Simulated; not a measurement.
# C6H6NP: results and run times by method

C6H6NP (SMILES C#Cc1cn(C)cp1) has 14 atoms, and is taken here as neutral and with spin multiplicity 1. A run at the r²SCAN-D4/def2-SVP level (146 basis functions) finished in 1.9 s, on 4 threads of an Arm Neoverse V1. Every run below took under ten seconds.

Neighbour distances: C–P 1.72 to 1.78 Å, C–N 1.35 to 1.44 Å, C–C 1.20 to 1.40 Å, C–H 1.05 to 1.09 Å. Single points, run with an electronic-structure code. Each run used 4 threads of an Arm Neoverse V1.

| Method | Basis | Energy (hartree) | Wall time | Notes |
| --- | --- | --- | --- | --- |
| r²SCAN-D4 | def2-SVP (146 functions) | −627.76722 | 1.9 s | no search from other starts |
| HF | STO-3G (50 functions) | −618.46823 | 0.22 s |  |

No ratio is drawn from the two times, since the runs differ in settings.

The r²SCAN-D4/def2-SVP run was launched with `dft run input.yaml --threads 4 --pin off --max-ram 7830MiB --events-out events.jsonl --progress --plain --runs-dir runs`.

Each time is the wall time of a single run on a shared host, where other jobs can slow it. The times of the program are those of a development build of December 2026. Unless noted, its times include a search for a lower state from other starts. The results hold for the settings shown, and need not be converged.
